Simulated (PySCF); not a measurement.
# C9H15NSi at 2 levels of theory: results, times and hardware

C9H15NSi (SMILES Cc1ccc([Si](C)(C)C)cn1) has 26 atoms, and is taken here as neutral and with spin multiplicity 1. A run at the B3LYP/def2-SVP level (233 basis functions) finished in 22 s in PySCF, on 1 thread of an Arm Neoverse V2. Every run below took under a minute.

Neighbour distances: Si–C 1.90 to 1.91 Å, C–N 1.32 to 1.33 Å, C–C 1.38 to 1.50 Å, C–H 1.08 to 1.09 Å. Single point, run with PySCF 2.14.0 (with in-house routines). Settings: def2-SVP (233 functions); density fitting. B3LYP took 22 s on 1 thread of an Arm Neoverse V2. Result: energy −695.90929 hartree, HOMO–LUMO gap 6.00 eV, dipole 1.82 D.

The geometry is the same as above. NMR calculation, computed with PySCF 2.14.0 (with in-house routines). Settings: 6-31G* (188 functions); density fitting. KT2 took 52 s on 1 thread of an Arm Neoverse V2. Result: mean C shielding 123.0 ppm, mean H shielding 30.23 ppm, HOMO–LUMO gap 4.31 eV.

Times are wall-clock times, each measured once on a host shared with other jobs, which makes it rough. The results hold for the settings shown, and need not be converged.
